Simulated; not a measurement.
# How long does PBE0 take for SiH2OCl3F?

SiH2OCl3F has 8 atoms, and is taken here as neutral and with spin multiplicity 1. A geometry optimisation at the PBE0/6-31G* level (110 basis functions) took 19 s, on 2 threads of an Intel Xeon 6975P-C (Granite Rapids). Every run below took under a minute.

Neighbour distances at the start: Si–Cl 2.02 to 2.04 Å, Si–F 1.60 Å, O–H 0.97 to 0.98 Å. No bond of normal length joins SiCl3F and H2O, which come within 2.12 Å. Geometry optimisation, run with an electronic-structure code. Settings: 6-31G* (110 functions). PBE0 took 19 s on 2 threads of an Intel Xeon 6975P-C (Granite Rapids). Result: energy −1845.74654 hartree, dipole 2.37 D.

Neighbour distances at the start: Si–Cl 2.02 to 2.04 Å, Si–F 1.60 Å, O–H 0.97 to 0.99 Å. No bond of normal length joins SiCl3F and H2O, which come within 2.12 Å. Geometry optimisation, computed with an electronic-structure code. Settings: def2-SVP (110 functions). r²SCAN took 42 s on 4 threads of an Arm Neoverse V2. Result: energy −1845.72765 hartree, dipole 1.75 D.

The PBE0/6-31G* run was launched with `dft run input.yaml --threads 2 --pin off --max-ram 3072MiB --backend cpu --events-out ev --progress --plain --runs-dir out`.

Each time is the wall time of a single run on a shared host, where other jobs can slow it. The program was a development build of December 2026, and later builds may differ in speed. Unless noted, its times include a search for a lower state from other starts. The results hold for the settings shown, and need not be converged.
